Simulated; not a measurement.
# How long does HSE06 take for PdSi31?

The system is a supercell of composition PdSi31 with a charge of +2 per cell. A run at the HSE06 level (32 atoms, 1×1×1 shifted k mesh) finished in 8.0 s, on one NVIDIA H100 GPU and 2 threads of an AMD EPYC 7R13 (Zen 3), building on an earlier run. Every run below took under five minutes.

Cell: 32 atoms, edges of 9.474 Å, angles of 109.5°, 20.46 Å³ per atom. Single points with forces, computed with an electronic-structure code. Settings: a 1×1×1 shifted k mesh; no spin polarisation. Each run used one NVIDIA H100 GPU and 2 threads of an AMD EPYC 7R13 (Zen 3).
- LDA (plane waves to 420 eV with PAW (an earlier set)): 3.5 s; gap 1.20 eV, largest force 0.208 eV/Å
- PBE (plane waves to 550 eV with PAW (an earlier set)): 2.3 s; gap 1.24 eV, largest force 0.016 eV/Å
- r²SCAN (plane waves to 500 eV with PAW (an earlier set)): 2.7 s; gap 1.37 eV, largest force 0.030 eV/Å
- HSE06 (plane waves to 420 eV with PAW (an earlier set); started from an earlier run; also populations and analysis of states): 8.0 s; largest force 0.077 eV/Å

No ratio to PBE is drawn for r²SCAN or HSE06, since the runs differ in settings. At one k point in this cell, the results of HSE06 may be off.

Another structure of this composition, at the start: 32 atoms, edges of 9.429 Å, angles of 109.5°, 20.16 Å³ per atom. Relaxation of the atoms, run with an electronic-structure code. Further output: fields on a grid. Settings: plane waves to 500 eV with PAW; a 2×2×2 shifted k mesh; no spin polarisation. r²SCAN took 1.8 min on 8 threads of an AMD EPYC (Zen 3). Result: gap 0.85 eV.

The r²SCAN (relaxation) run was launched with `dft run input.yaml --threads 8 --pin off --max-ram 20480MiB --backend cpu --events-out ev --progress --plain --runs-dir out`.

Each time is the wall time of a single run on a shared host, where other jobs can slow it. Other jobs may have used the GPU too. The times of the program are those of a development build of December 2026. Gaps lie between the cell's highest filled and lowest empty level on the k mesh. The 1×1×1 mesh is coarse, and a denser one would cost more. Results belong to these settings; their convergence is not shown here.
